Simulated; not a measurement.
# Timings for CH3Cl2OSi: LDA, CCSD(T) and more

CH3Cl2OSi (SMILES CO[Si](Cl)Cl) has 8 atoms, and is taken here as neutral and with spin multiplicity 2. A run at the CCSD(T)/def2-TZVPP level (230 basis functions) took 18 min, on 4 threads of an Arm Neoverse V1.

Neighbour distances: Si–Cl 2.06 Å, Si–O 1.62 Å, C–O 1.42 Å, C–H 1.09 Å. Single points, run with an electronic-structure code. Settings: unrestricted. Each one ran with 4 threads of an Arm Neoverse V1.

| Method | Basis | Energy (hartree) | Correlation energy (hartree) | Dipole (D) | Wall time | Notes |
| --- | --- | --- | --- | --- | --- | --- |
| LDA | def2-TZVPP (230 functions) | −1320.17157 | – | – | 1.9 s |  |
| BLYP-D4 | def2-TZVPP (230 functions) | −1325.18522 | – | – | 3.6 s |  |
| B97M-V | def2-TZVPP (230 functions) | −1324.87190 | – | – | 15 s |  |
| r²SCAN-D4 | def2-TZVPP (230 functions) | −1325.06777 | – | 1.57 | 8.5 s | also forces |
| HSE06-D4 | def2-TZVPP (230 functions) | −1324.63632 | – | – | 8.5 s |  |
| LC-ωPBE | def2-TZVPP (230 functions) | −1324.79421 | – | – | 4.8 s |  |
| PBE0-D4 | def2-TZVPP (230 functions) | −1324.66412 | – | – | 8.0 s |  |
| PBE-QIDH | def2-TZVPP (230 functions) | −1324.38969 | – | – | 11 s | 17 frozen orbitals |
| MP2 | def2-QZVPP (414 functions) | −1323.60038 | −0.95482 | – | 36 s | 17 frozen orbitals |
| RPA@PBE | def2-TZVPP (230 functions) | −1323.97504 | −1.43557 | – | 6.5 s | 17 frozen orbitals |
| CCSD(T) | def2-TZVPP (230 functions) | −1323.56804 | −0.96283 | – | 18 min | 17 frozen orbitals |

No ratio to LDA/def2-TZVPP is drawn for the higher levels, because of different settings or searches for a lower state.

The CCSD(T)/def2-TZVPP run was launched with `dft run in.yaml --threads 4 --pin off --events-out ev --progress --plain --max-ram 10444MiB`.

Each time is the wall time of a single run on a host shared with other jobs, which makes it rough. The program was a development build of December 2026, and later builds may differ in speed. Unless noted, its times include a search for a lower state from other starts. Results belong to these settings; their convergence is not shown here.
